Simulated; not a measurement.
# AlSiAsH2: results and run times by method

AlSiAsH2 (SMILES [AlH]1[SiH]=[As]1) has 5 atoms, and is taken here as neutral and with spin multiplicity 1. A run at the CCSD(T)/def2-TZVPP level (160 basis functions) took 20 s, on 1 thread of an Intel Xeon 6975P-C (Granite Rapids). Every run below took under a minute.

Neighbour distances include: Si–As 2.30 Å, Al–As 2.40 Å, Al–Si 2.32 Å, Si–H 1.51 Å. Single points, computed with an electronic-structure code. Hardware for each run: 1 thread of an Intel Xeon 6975P-C (Granite Rapids).

| Method | Basis | Energy (hartree) | Correlation energy (hartree) | HOMO–LUMO gap (eV) | Dipole (D) | Wall time | Notes |
| --- | --- | --- | --- | --- | --- | --- | --- |
| PBE0 | def2-TZVPD (158 functions) | −2768.48960 | – | 3.78 | 1.31 | 4.5 s | also forces |
| CCSD(T) | def2-TZVPP (160 functions) | −2766.69468 | −0.49273 | – | – | 20 s | 19 frozen orbitals |

No ratio is drawn from the two times, since the runs differ in settings.

Another geometry was used too. Neighbour distances include: Si–As 2.36 Å, Al–As 2.32 Å, Al–Si 2.45 Å, Si–H 1.51 Å. Single point, run with an electronic-structure code. Settings: def2-SVP (78 functions); no search from other starts. r²SCAN-D4 took 1.0 s on 1 thread of an Intel Xeon 6975P-C (Granite Rapids). Result: energy −2768.47640 hartree, HOMO–LUMO gap 2.50 eV.

The CCSD(T)/def2-TZVPP run was launched with `dft run input.yaml --threads 1 --pin off --max-ram 2610MiB --events-out events.jsonl --progress --plain --runs-dir runs`.

Each time is the wall time of a single run on a shared host, where other jobs can slow it. The times of the program are those of a development build of December 2026. Unless noted, its times include a search for a lower state from other starts. The results hold for the settings shown, and need not be converged.
